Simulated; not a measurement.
# The cost of calculations on B2Br4

B2Br4 has 6 atoms, and is taken here with a charge of −1 and with spin multiplicity 2. A run at the MP2/6-31G* level (156 basis functions) took 40 s, on 4 threads of an Intel Xeon 6975P-C (Granite Rapids). Every run below took under a minute.

Neighbour distances: B–Br 1.91 Å, B–B 1.68 Å. Single points, run with an electronic-structure code. Settings: unrestricted; no search from other starts. Each run used 4 threads of an Intel Xeon 6975P-C (Granite Rapids).

| Method | Basis | Energy (hartree) | Correlation energy (hartree) | Wall time | Notes |
| --- | --- | --- | --- | --- | --- |
| PBE-D4 | def2-TZVPD (302 functions) | −10344.89969 | – | 6.0 s | started from an earlier run |
| PBE0-D4 | def2-TZVPD (302 functions) | −10345.26242 | – | 37 s |  |
| r²SCAN0-D4 | def2-TZVPD (302 functions) | −10346.41790 | – | 54 s | started from an earlier run |
| MP2 | 6-31G* (156 functions) | −10339.37904 | −1.44488 | 40 s | no frozen orbitals; also forces |

No ratio to PBE-D4/def2-TZVPD is drawn for PBE0-D4/def2-TZVPD, r²SCAN0-D4/def2-TZVPD or MP2/6-31G*, because of different settings or a start from an earlier run. The highest filled level lies above zero in at least one run, where the extra charge is then held only by the finite basis.

The MP2/6-31G* run was launched with `dft run in.yaml --threads 4 --pin off --events-out ev --progress --plain --max-ram 8704MiB`.

Times are wall-clock times, each measured once on a shared host, where other jobs can slow it. The times of the program are those of a development build of December 2026. Results belong to these settings; their convergence is not shown here.
